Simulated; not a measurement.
# How long does PBE0 take for CHCl2Mg?

CHCl2Mg has 5 atoms, and is taken here with a charge of +1 and with spin multiplicity 1. A geometry optimisation at the PBE0-D4/def2-TZVP level (143 basis functions) finished in 77 s, on 2 threads of an Arm Neoverse V1. Every run below took under five minutes.

Neighbour distances at the start: Mg–Cl 2.33 Å, Mg–C 2.18 Å, C–H 1.12 Å. Geometry optimisation, run with an electronic-structure code. Settings: def2-TZVP (143 functions). PBE0-D4 took 77 s on 2 threads of an Arm Neoverse V1. Result: energy −1158.29907 hartree.

Neighbour distances at the start: Mg–Cl 2.13 to 2.43 Å, Mg–C 2.21 Å, C–H 1.10 Å. Geometry optimisation, run with an electronic-structure code. Settings: def2-SVP (73 functions). PBE-D4 took 43 s on 2 threads of an Arm Neoverse V1. Result: energy −1157.96561 hartree.

The PBE0-D4/def2-TZVP run was launched with `dft run in.yaml --threads 2 --pin off --events-out ev --progress --plain --max-ram 4352MiB`.

Each time is the wall time of a single run on a host shared with other jobs, which makes it rough. The times of the program are those of a development build of December 2026. Unless noted, its times include a search for a lower state from other starts. Results belong to these settings; their convergence is not shown here.
